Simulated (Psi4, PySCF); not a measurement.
# SiHSF2: results and run times by method

SiHSF2 (SMILES F[SiH](F)[S]) has 5 atoms, and is taken here as neutral and with spin multiplicity 2. A run at the PBE0/pcseg-2 level (142 basis functions) finished in 97 s in Psi4, on 1 thread of an Intel Xeon Platinum 8259CL (Cascade Lake).

Neighbour distances: Si–S 2.10 Å, Si–F 1.58 Å, Si–H 1.47 Å. Single points, computed with Psi4 1.11. Settings: unrestricted.

| Method | Basis | Energy (hartree) | Dipole (D) | Wall time | Hardware | Notes |
| --- | --- | --- | --- | --- | --- | --- |
| BLYP | cc-pVDZ (69 functions) | −888.04147 | 1.02 | 48 s | 1 thread, Intel Xeon Platinum 8259CL (Cascade Lake) | also forces |
| HF | def2-SVP (69 functions) | −885.67268 | 1.35 | 5.1 s | 1 thread, Intel Xeon Platinum 8259CL (Cascade Lake) | also forces |
| B3LYP | 6-31G* (66 functions) | −888.06421 | 1.05 | 26 s | 1 thread, AMD EPYC 7R43 (Zen 3) | also forces |
| O3LYP-D3(BJ) | cc-pVTZ-F12 (248 functions) | −888.15522 | 1.14 | 31 s | 1 thread, AMD EPYC 7R43 (Zen 3) | density fitting |
| PBE0 | pcseg-2 (142 functions) | −887.75973 | 1.21 | 97 s | 1 thread, Intel Xeon Platinum 8259CL (Cascade Lake) | also forces |
| B2PLYP | 6-31G* (66 functions) | −887.61553 | – | 19 s | 1 thread, AMD EPYC 7R43 (Zen 3) | 12 frozen orbitals; density fitting for correlation |

No ratio to BLYP/cc-pVDZ is drawn for the higher levels, since the runs differ in hardware or settings.

The geometry is the same as above. Single points, run with PySCF 2.14.0. Settings: unrestricted. Each one ran with 1 thread of an Arm Neoverse V1.

| Method | Basis | Energy (hartree) | Dipole (D) | Notes |
| --- | --- | --- | --- | --- |
| OPBE-D3(BJ) | Sapporo-DZP (69 functions) | −887.85150 | 1.07 | density fitting with cc-pvdz-jkfit |
| MS2-D3(op) | cc-pVTZ-F12 (248 functions) | −888.25726 | 1.07 | Coulomb fitting set |
| O3LYP | pcseg-1 (69 functions) | −887.91167 | 1.25 |  |

No ratio to OPBE-D3(BJ)/Sapporo-DZP is drawn for MS2-D3(op)/cc-pVTZ-F12 or O3LYP/pcseg-1, since the runs differ in settings.

The PBE0/pcseg-2 run was launched with `python run.py`.

Each time is the wall time of a single run on a host shared with other jobs, which makes it rough. The results hold for the settings shown, and need not be converged.
